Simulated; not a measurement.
# Li2HgI4: results and run times by method

The system is a crystal of composition Li2HgI4. A run at the r²SCAN level (14 atoms, 4×4×4 k mesh) took 2.0 min, on 1 thread of an AMD EPYC 9R45 (Zen 5). Every run below took under ten minutes.

Cell: 14 atoms, space group Pmn2_1, edges of 9.266, 7.892 and 7.508 Å, angles of 90°, 39.21 Å³ per atom. Single points with forces and stress, computed with an electronic-structure code. Settings: a 4×4×4 k mesh; no spin polarisation. Each one ran with 1 thread of an AMD EPYC 9R45 (Zen 5).

| Method | Basis | Gap (eV) | Pressure (GPa) | Largest force (eV/Å) | Wall time | Notes |
| --- | --- | --- | --- | --- | --- | --- |
| PBE | PAW, 420 eV | 2.21 | 0.0 | 0.006 | 6.2 min | also DOS, populations and fields on a grid |
| r²SCAN | PAW, 500 eV | 2.56 | −0.5 | 0.108 | 2.0 min |  |

No cost ratio is given, since the runs differ in settings.

The r²SCAN run was launched with `dft run input.yaml --threads 1 --pin off --max-ram 2560MiB --backend cpu --events-out ev --progress --plain --runs-dir out`.

Times are wall-clock times, each measured once on a shared host, where other jobs can slow it. The times of the program are those of a development build of December 2026. Gaps are read on the k mesh, which can miss the band edges. Results belong to these settings; their convergence is not shown here.
